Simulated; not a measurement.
# C3H5F3O2 at 3 levels of theory: results, times and hardware

C3H5F3O2 (SMILES OCC(F)OC(F)F) has 13 atoms, and is taken here as neutral and with spin multiplicity 1. A run at the CCSD(T)/def2-SVP level (137 basis functions) took 33 s, on 4 threads of an Arm Neoverse V2. Every run below took under a minute.

Neighbour distances include: C–F 1.34 to 1.40 Å, C–O 1.38 to 1.41 Å, C–C 1.52 Å, O–H 0.98 Å. Single points, computed with an electronic-structure code. Each one ran with 4 threads of an Arm Neoverse V2.
- MP2 (def2-TZVPP, 318 functions; 8 frozen orbitals): 6.3 s; energy −566.51170 hartree, correlation energy −1.71431 hartree
- CCSD(T) (def2-SVP, 137 functions; 8 frozen orbitals): 33 s; energy −565.50482 hartree, correlation energy −1.39833 hartree

No cost ratio is given, since the runs differ in settings.

Another geometry was used too. Neighbour distances include: C–F 1.33 to 1.38 Å, C–O 1.36 to 1.39 Å, C–C 1.53 Å, O–H 0.97 Å. Single point, computed with an electronic-structure code. Settings: def2-SVP (137 functions); no search from other starts. r²SCAN-D4 took 1.5 s on 4 threads of an Arm Neoverse V2. Result: energy −566.59898 hartree.

The CCSD(T)/def2-SVP run was launched with `dft run input.yaml --threads 4 --pin off --max-ram 7830MiB --events-out events.jsonl --progress --plain --runs-dir runs`.

Each time is the wall time of a single run on a shared host, where other jobs can slow it. The program was a development build of December 2026, and later builds may differ in speed. Unless noted, its times include a search for a lower state from other starts. The results hold for the settings shown, and need not be converged.
